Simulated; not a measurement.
# The cost of calculations on CH3ClFNOW

CH3ClFNOW (SMILES C[N]=[W](=[O])([F])[Cl]) has 9 atoms, and is taken here as neutral and with spin multiplicity 1. A run at the CCSD(T)/def2-TZVPP level (264 basis functions) finished in 6.5 s, on one NVIDIA H100 GPU and 2 threads of an AMD EPYC 7R13 (Zen 3). Every run below took under a minute.

Neighbour distances include: W–Cl 2.27 Å, W–F 1.87 Å, W–O 1.70 Å, W–N 1.74 Å. Single points, run with an electronic-structure code. Settings: core potential.

| Method | Basis | Energy (hartree) | Correlation energy (hartree) | HOMO–LUMO gap (eV) | Dipole (D) | Wall time | Hardware | Notes |
| --- | --- | --- | --- | --- | --- | --- | --- | --- |
| LDA | def2-TZVPP (264 functions) | −793.81935 | – | 3.78 | – | 3.8 s | 2 threads, AMD EPYC 7R13 (Zen 3) |  |
| BLYP-D4 | def2-TZVPP (264 functions) | −797.34136 | – | 3.83 | – | 4.7 s | 2 threads, AMD EPYC 7R13 (Zen 3) |  |
| B97M-V | def2-TZVPP (264 functions) | −797.18502 | – | 4.31 | – | 18 s | 2 threads, AMD EPYC 7R13 (Zen 3) |  |
| r²SCAN-D4 | def2-TZVPP (264 functions) | −797.25888 | – | 4.23 | 2.42 | 9.5 s | 2 threads, AMD EPYC 7R13 (Zen 3) | also forces |
| CAM-B3LYP-D4 | def2-TZVPP (264 functions) | −797.23878 | – | 8.36 | – | 7.5 s | 2 threads, AMD EPYC 7R13 (Zen 3) |  |
| HSE06-D4 | def2-TZVPP (264 functions) | −796.90196 | – | 5.20 | – | 8.0 s | 2 threads, AMD EPYC 7R13 (Zen 3) |  |
| PBE0-D4 | def2-TZVPP (264 functions) | −796.92236 | – | 5.97 | – | 6.5 s | 2 threads, AMD EPYC 7R13 (Zen 3) |  |
| B2PLYP | def2-TZVPP (264 functions) | −796.95640 | – | – | – | 12 s | 2 threads, AMD EPYC 7R13 (Zen 3) | 9 frozen orbitals |
| MP2 | def2-SVP (121 functions) | −795.22983 | −1.21426 | – | – | 13 s | 2 threads, AMD EPYC 7R13 (Zen 3) | 9 frozen orbitals; also forces |
| RPA@PBE | def2-TZVPP (264 functions) | −796.74220 | −2.29963 | – | – | 17 s | 2 threads, AMD EPYC 7R13 (Zen 3) | 9 frozen orbitals |
| CCSD(T) | def2-TZVPP (264 functions) | −796.15672 | −1.61558 | – | – | 6.5 s | 1 × NVIDIA H100 + 2 threads, AMD EPYC 7R13 (Zen 3) | 9 frozen orbitals |

With matching settings and hardware, PBE0-D4/def2-TZVPP took about 0.37 times as long as B97M-V/def2-TZVPP, and B2PLYP/def2-TZVPP about 0.69 times. A ratio under one can come from fewer iterations or a quieter host. No ratio to B97M-V/def2-TZVPP is drawn for some of the others, because of different hardware or settings or possibly different loads on the hosts.

The CCSD(T)/def2-TZVPP run was launched with `dft run in.yaml --threads 2 --pin off --events-out ev --progress --plain --max-ram 22528MiB --backend cuda --devices 0, --max-vram 18GiB`.

Times are wall-clock times, each measured once on a host shared with other jobs, which makes it rough. Other jobs may have used the GPU too. The times of the program are those of a development build of December 2026. Unless noted, its times include a search for a lower state from other starts. Results belong to these settings; their convergence is not shown here.
